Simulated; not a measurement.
# What PBE and CCSD(T) cost for Ba2Se

Ba2Se has 3 atoms, and is taken here as neutral and with spin multiplicity 3, which need not be its ground state. A run at the CCSD(T)/def2-TZVPP level (128 basis functions) finished in 15 s, on 4 threads of an Arm Neoverse V1, building on an earlier run. Every run below took under a minute.

Neighbour distances: Ba–Ba 5.34 Å, Ba–Se 2.87 Å. Single points, computed with an electronic-structure code. Settings: unrestricted; no search from other starts; core potential; started from an earlier run. Each run used 4 threads of an Arm Neoverse V1.

| Method | Basis | Energy (hartree) | Correlation energy (hartree) | Wall time | Notes |
| --- | --- | --- | --- | --- | --- |
| PBE-D4 | def2-TZVP (128 functions) | −2452.28914 | – | 2.6 s |  |
| revPBE-D4 | def2-TZVP (128 functions) | −2452.50534 | – | 2.9 s |  |
| r²SCAN-D4 | def2-TZVP (128 functions) | −2452.61515 | – | 7.0 s |  |
| B3LYP-D4 | def2-TZVP (128 functions) | −2452.67611 | – | 4.0 s |  |
| BHLYP-D4 | def2-TZVP (128 functions) | −2452.46034 | – | 4.2 s |  |
| LC-ωPBE | def2-TZVP (128 functions) | −2452.30502 | – | 6.0 s |  |
| MP2 | def2-TZVP (128 functions) | −2450.75914 | −0.57762 | 1.2 s | 9 frozen orbitals |
| RPA@PBE | def2-TZVP (128 functions) | −2451.06420 | −0.91976 | 4.1 s | 9 frozen orbitals |
| CCSD(T) | def2-TZVPP (128 functions) | −2450.80832 | −0.62680 | 15 s | 9 frozen orbitals |

No ratio to PBE-D4/def2-TZVP is drawn for the higher levels, because of different settings or a start from an earlier run.

The CCSD(T)/def2-TZVPP run was launched with `dft run in.yaml --threads 4 --pin off --events-out ev --progress --plain --max-ram 3916MiB`.

Times are wall-clock times, each measured once on a shared host, where other jobs can slow it. The times of the program are those of a development build of December 2026. Results belong to these settings; their convergence is not shown here.
